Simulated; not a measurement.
# C5H9FO2 at 2 levels of theory: results, times and hardware

C5H9FO2 (SMILES CCC1OCOC1F) has 17 atoms, and is taken here as neutral and with spin multiplicity 1. A run at the r²SCAN-D4/def2-SVP level (157 basis functions) finished in 1.0 s, on 4 threads of an Intel Xeon 6975P-C (Granite Rapids).

Neighbour distances: C–F 1.38 Å, C–O 1.37 to 1.42 Å, C–C 1.52 to 1.55 Å, C–H 1.09 to 1.11 Å. Single points, computed with an electronic-structure code. Hardware for each run: 4 threads of an Intel Xeon 6975P-C (Granite Rapids).
- r²SCAN-D4 (def2-SVP, 157 functions; no search from other starts): 1.0 s; energy −445.65962 hartree
- HF (STO-3G, 49 functions): 0.16 s; energy −438.03024 hartree

No ratio is drawn from the two times, since the runs differ in settings.

The r²SCAN-D4/def2-SVP run was launched with `dft run input.yaml --threads 4 --pin off --max-ram 7830MiB --events-out events.jsonl --progress --plain --runs-dir runs`.

Times are wall-clock times, each measured once on a shared host, where other jobs can slow it. The times of the program are those of a development build of December 2026. Unless noted, its times include a search for a lower state from other starts. The results hold for the settings shown, and need not be converged.
